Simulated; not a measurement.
# What PBE and PBE0 cost for CCuIO

CCuIO has 4 atoms, and is taken here with a charge of −1 and with spin multiplicity 2. A run at the PBE0-D4/def2-TZVPD level (184 basis functions) took 18 s, on 4 threads of an AMD EPYC 7B13 (Zen 3), building on an earlier run. Every run below took under a minute.

Neighbour distances: Cu–I 2.39 Å, Cu–C 1.83 Å, C–O 1.13 Å. Single points, run with an electronic-structure code. Settings: def2-TZVPD (184 functions); unrestricted; no search from other starts; core potential; started from an earlier run. Hardware for each run: 4 threads of an AMD EPYC 7B13 (Zen 3).
- PBE-D4: 16 s; energy −2051.35107 hartree
- r²SCAN-D4: 26 s; energy −2051.77215 hartree
- PBE0-D4: 18 s; energy −2051.36218 hartree

No ratio to PBE-D4 is drawn for r²SCAN-D4 or PBE0-D4, because of a start from an earlier run. The highest filled level lies above zero in at least one run, where the extra charge is then held only by the finite basis.

The PBE0-D4 run was launched with `dft run in.yaml --threads 4 --pin off --events-out ev --progress --plain --max-ram 3916MiB`.

Times are wall-clock times, each measured once on a shared host, where other jobs can slow it. The program was a development build of December 2026, and later builds may differ in speed. The results hold for the settings shown, and need not be converged.
